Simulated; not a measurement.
What PBE and RPA@PBE cost for Au6O2

Au6O2 has 8 atoms, and is taken here as neutral and with spin multiplicity 1. A run at the RPA@PBE/def2-TZVP level (302 basis functions) finished in 72 s, on 4 threads of an Arm Neoverse V2, building on an earlier run.

Neighbour distances: Au–Au 2.53 to 3.39 Å, Au–O 1.90 to 1.98 Å. Single points, computed with an electronic-structure code. Settings: def2-TZVP (302 functions); no search from other starts; core potential; started from an earlier run. Each one ran with 4 threads of an Arm Neoverse V2.

Method        Energy (hartree)  Correlation energy (hartree)  HOMO–LUMO gap (eV)  Dipole (D)  Wall time  Notes
PBE-D4        −965.09544        –                             0.11                7.22        9.0 s      also forces
revPBE-D4     −965.46780        –                             0.11                –           8.0 s
r²SCAN-D4     −965.24672        –                             0.21                –           18 s
CAM-B3LYP-D4  −964.57316        –                             3.19                –           85 s
PBE0-D4       −964.73457        –                             1.49                –           27 s
ωB97X-V       −964.59982        –                             4.71                –           69 s
MP2           −961.58872        −3.21022                      –                   –           54 s       2 frozen orbitals
RPA@PBE       −962.30937        −4.15701                      –                   –           72 s       2 frozen orbitals

No ratio to PBE-D4 is drawn for the higher levels, since the runs differ in settings.

The RPA@PBE run was launched with:
    dft run in.yaml --threads 4 --pin off --events-out ev --progress --plain --max-ram 4787MiB

Times are wall-clock times, each measured once on a shared host, where other jobs can slow it. The program was a development build of December 2026, and later builds may differ in speed. The results hold for the settings shown, and need not be converged.
